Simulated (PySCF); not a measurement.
Al2Si2H10O12 at 2 levels of theory: results, times and hardware

Al2Si2H10O12 has 26 atoms, and is taken here as neutral and with spin multiplicity 1. An NMR calculation at the PBE0/pcSseg-1 level (350 basis functions) took 7.7 min in PySCF, on 1 thread of an Intel Xeon at 2.5 GHz. Every run below took under ten minutes.

Neighbour distances: Al–Al 2.69 Å, Si–O 1.58 to 1.67 Å, Al–O 1.64 to 2.09 Å, O–H 0.94 to 0.98 Å. NMR calculations, run with PySCF 2.14.0 (with in-house routines). Settings: density fitting. Each run used 1 thread of an Intel Xeon at 2.5 GHz.

Method   Basis                     Mean H shielding (ppm)  HOMO–LUMO gap (eV)  Wall time  Notes
LC-ωPBE  pcSseg-0 (180 functions)  30.94                   13.72               3.2 min    continuum solvent, benzene
PBE0     pcSseg-1 (350 functions)  29.07                   8.51                7.7 min    also field gradients

No cost ratio is given, since the runs differ in settings.

Times are wall-clock times, each measured once on a host shared with other jobs, which makes it rough. The results hold for the settings shown, and need not be converged.
